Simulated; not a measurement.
# How long does B3LYP take for GeH3BrClF?

GeH3BrClF has 7 atoms, and is taken here as neutral and with spin multiplicity 1. A geometry optimisation at the B3LYP-D4/def2-SVP level (111 basis functions) needed 2.1 min, on 2 threads of an Intel Xeon Platinum 8175M (Skylake).

Neighbour distances at the start include: Ge–Br 2.37 Å, Ge–Cl 2.15 Å, Ge–F 1.73 Å, Ge–H 1.53 Å. No bond of normal length joins GeHBrClF and H2, which come within 2.57 Å. Geometry optimisation, computed with an electronic-structure code. Settings: def2-SVP (111 functions). B3LYP-D4 took 2.1 min on 2 threads of an Intel Xeon Platinum 8175M (Skylake). Result: energy −5212.39199 hartree, dipole 1.76 D.

Neighbour distances at the start include: Ge–Br 2.37 Å, Ge–Cl 2.15 Å, Ge–F 1.75 Å, Ge–H 1.54 Å. No bond of normal length joins GeHBrClF and H2, which come within 2.54 Å. Geometry optimisation, run with an electronic-structure code. Settings: def2-SVP (111 functions). PBE-D4 took 29 s on 4 threads of an Arm Neoverse V2. Result: energy −5211.30852 hartree, dipole 1.70 D.

The B3LYP-D4 run was launched with `dft run input.yaml --threads 2 --pin off --max-ram 3072MiB --backend cpu --events-out ev --progress --plain --runs-dir out`.

Times are wall-clock times, each measured once on a host shared with other jobs, which makes it rough. The times of the program are those of a development build of December 2026. Unless noted, its times include a search for a lower state from other starts. Results belong to these settings; their convergence is not shown here.
